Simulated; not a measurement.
# Timings for GaB31As32: r²SCAN and HSE06

The system is a supercell of composition GaB31As32 with a charge of −1 per cell. A run at the HSE06 level (64 atoms, 1×1×1 shifted k mesh) finished in 51 s, on one NVIDIA GB300 GPU and 8 threads of an Arm Neoverse V2. Every run below took under a minute.

Cell: 64 atoms, edges of 9.536 Å, angles of 90°, 13.55 Å³ per atom. Single points with forces, populations and analysis of states, run with an electronic-structure code. Settings: a 1×1×1 shifted k mesh; spin-polarised; symmetry off. Hardware for each run: one NVIDIA GB300 GPU and 8 threads of an Arm Neoverse V2.

| Method | Basis | Gap (eV) | Largest force (eV/Å) | Net moment (μB) | Wall time |
| --- | --- | --- | --- | --- | --- |
| r²SCAN | PAW, 500 eV | 0.13 | 0.171 | 1.00 | 7.8 s |
| HSE06 | PAW, 420 eV | – | 0.042 | – | 51 s |

No ratio is drawn from the two times, since the runs differ in settings. At one k point in this cell, the results of HSE06 may be off.

The HSE06 run was launched with `dft run in.yaml --threads 8 --pin off --max-ram 118750MiB --runs-dir r --events-out ev --progress --plain --backend cuda --devices 0,`.

Times are wall-clock times, each measured once on a host shared with other jobs, which makes it rough. Other jobs may have used the GPU too. The times of the program are those of a development build of December 2026. With spin, its times can include a search for a lower state. Gaps lie between the cell's highest filled and lowest empty level on the k mesh. The results hold for the settings shown, and need not be converged.
